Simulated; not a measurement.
# The cost of calculations on Ta35WN60

The system is a supercell of composition Ta35WN60. A run at the HSE06 level (96 atoms, 1×1×1 k mesh) finished in 5.4 min, on 8 threads of an Intel Xeon Platinum 8488C (Sapphire Rapids), building on an earlier run. Every run below took under ten minutes.

Cell: 96 atoms, edges of 11.632, 10.924 and 10.235 Å, angles of 90°, 90° and 110.8°, 12.67 Å³ per atom. Single points with forces, computed with an electronic-structure code. Settings: spin-polarised; total moment held. Each one ran with 8 threads of an Intel Xeon Platinum 8488C (Sapphire Rapids).
- PBEsol (plane waves to 420 eV with PAW (an earlier set); 2×2×2 shifted mesh; started from an earlier run; also populations, field gradients and analysis of states): 2.3 min; gap 0.05 eV, largest force 0.532 eV/Å, net moment 1.00 μB
- r²SCAN (plane waves to 500 eV with PAW (an earlier set); 1×1×1 mesh): 34 s; gap 0.13 eV, largest force 0.336 eV/Å, net moment 1.00 μB
- HSE06 (plane waves to 420 eV with PAW (an earlier set); 1×1×1 mesh; started from an earlier run; also populations, field gradients and analysis of states): 5.4 min; gap 0.37 eV, largest force 0.442 eV/Å, net moment 1.00 μB

No ratio to PBEsol is drawn for r²SCAN or HSE06, since the runs differ in settings. At one k point in this cell, the results of HSE06 may be off.

The HSE06 run was launched with `dft run input.yaml --threads 8 --pin off --max-ram 19783MiB --backend cpu --events-out ev --progress --plain --runs-dir out`.

Times are wall-clock times, each measured once on a host shared with other jobs, which makes it rough. The program was a development build of December 2026, and later builds may differ in speed. With spin, its times can include a search for a lower state. Gaps lie between the cell's highest filled and lowest empty level on the k mesh. The results hold for the settings shown, and need not be converged.
